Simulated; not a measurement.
# CHBr2Cl at 4 levels of theory: results, times and hardware

CHBr2Cl (SMILES Cl[CH-][Br+]Br) has 5 atoms, and is taken here as neutral and with spin multiplicity 1. A run at the CCSD(T)/def2-SVP level (101 basis functions) finished in 14 s, on 1 thread of an Intel Xeon 6975P-C (Granite Rapids). Every run below took under a minute.

Neighbour distances: Br–Br 2.71 Å, C–Br 1.80 Å, C–Cl 1.70 Å, C–H 1.09 Å. Single points, computed with an electronic-structure code. Each run used 1 thread of an Intel Xeon 6975P-C (Granite Rapids).
- PBE0 (def2-TZVPD, 206 functions; also forces): 11 s; energy −5646.36852 hartree, HOMO–LUMO gap 3.06 eV, dipole 5.27 D
- MP2 (def2-TZVPP, 183 functions; 24 frozen orbitals): 13 s; energy −5643.61748 hartree, correlation energy −0.94189 hartree
- CCSD(T) (def2-SVP, 101 functions; 24 frozen orbitals): 14 s; energy −5642.64440 hartree, correlation energy −0.81157 hartree

No ratio to PBE0/def2-TZVPD is drawn for MP2/def2-TZVPP or CCSD(T)/def2-SVP, since the runs differ in settings.

Another geometry was used too. Neighbour distances: Br–Br 2.70 Å, C–Br 1.79 Å, C–Cl 1.69 Å, C–H 1.08 Å. Single point, computed with an electronic-structure code. Settings: def2-SVP (101 functions); no search from other starts. r²SCAN-D4 took 1.6 s on 1 thread of an Intel Xeon 6975P-C (Granite Rapids). Result: energy −5646.27069 hartree.

The CCSD(T)/def2-SVP run was launched with `dft run input.yaml --threads 1 --pin off --max-ram 2610MiB --events-out events.jsonl --progress --plain --runs-dir runs`.

Each time is the wall time of a single run on a host shared with other jobs, which makes it rough. The program was a development build of December 2026, and later builds may differ in speed. Unless noted, its times include a search for a lower state from other starts. Results belong to these settings; their convergence is not shown here.
